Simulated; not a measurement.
# How long does r²SCAN take for Sr5AlO2?

The system is a crystal of composition Sr5AlO2. A run at the r²SCAN level (8 atoms, 6×6×6 k mesh) took 47 s, on 1 thread of an AMD EPYC 7R43 (Zen 3). Every run below took under five minutes.

Cell: 8 atoms, space group I4/m, edges of 7.614 Å, angles of 100.4°, 100.4° and 129.8°, 38.38 Å³ per atom. Single points with forces and stress, run with an electronic-structure code. Settings: a 6×6×6 k mesh; no spin polarisation. Each run used 1 thread of an AMD EPYC 7R43 (Zen 3).

| Method | Basis | Gap (eV) | Pressure (GPa) | Largest force (eV/Å) | Wall time | Notes |
| --- | --- | --- | --- | --- | --- | --- |
| PBE | PAW, 420 eV | none | 0.0 | 0.003 | 3.2 min | also bands on a path, DOS, Bader charges, populations and fields on a grid |
| r²SCAN | PAW, 500 eV | none | −0.1 | 0.123 | 47 s |  |

No ratio is drawn from the two times, since the runs differ in settings.

The r²SCAN run was launched with `dft run input.yaml --threads 1 --pin off --max-ram 2560MiB --backend cpu --events-out ev --progress --plain --runs-dir out`.

Times are wall-clock times, each measured once on a host shared with other jobs, which makes it rough. The times of the program are those of a development build of December 2026. The results hold for the settings shown, and need not be converged.
